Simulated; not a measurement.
# Timings for Ga16As17H3: PBE, HSE06 and more

The system is a slab of composition Ga16As17H3. A run at the HSE06-D3(BJ) level (36 atoms, 2×2×1 k mesh) took 31 s, on one NVIDIA H100 GPU and 4 threads of an AMD EPYC 7R13 (Zen 3). Every run below took under a minute.

Cell: 36 atoms, edges of 7.995, 11.306 and 21.496 Å, angles of 90°. Single points, computed with an electronic-structure code. Settings: a 2×2×1 k mesh; no spin polarisation. Each run used one NVIDIA H100 GPU and 4 threads of an AMD EPYC 7R13 (Zen 3).
- PBE-D3(BJ) (plane waves to 420 eV with PAW; also forces): 9.5 s; gap 0.57 eV, largest force 1.370 eV/Å
- r²SCAN+rVV10 (plane waves to 500 eV with PAW; also forces): 21 s; gap 0.75 eV, largest force 1.673 eV/Å
- HSE06-D3(BJ) (plane waves to 420 eV with PAW): 31 s; gap 1.16 eV

No ratio to PBE-D3(BJ) is drawn for r²SCAN+rVV10 or HSE06-D3(BJ), since the runs differ in settings. From PBE-D3(BJ) to HSE06-D3(BJ) the gap goes from 0.57 to 1.16 eV. The forces show that the atoms are well away from equilibrium.

Each time is the wall time of a single run on a shared host, where other jobs can slow it. Other jobs may have used the GPU too. The program was a development build of December 2026, and later builds may differ in speed. Gaps lie between the cell's highest filled and lowest empty level on the k mesh. The results hold for the settings shown, and need not be converged.
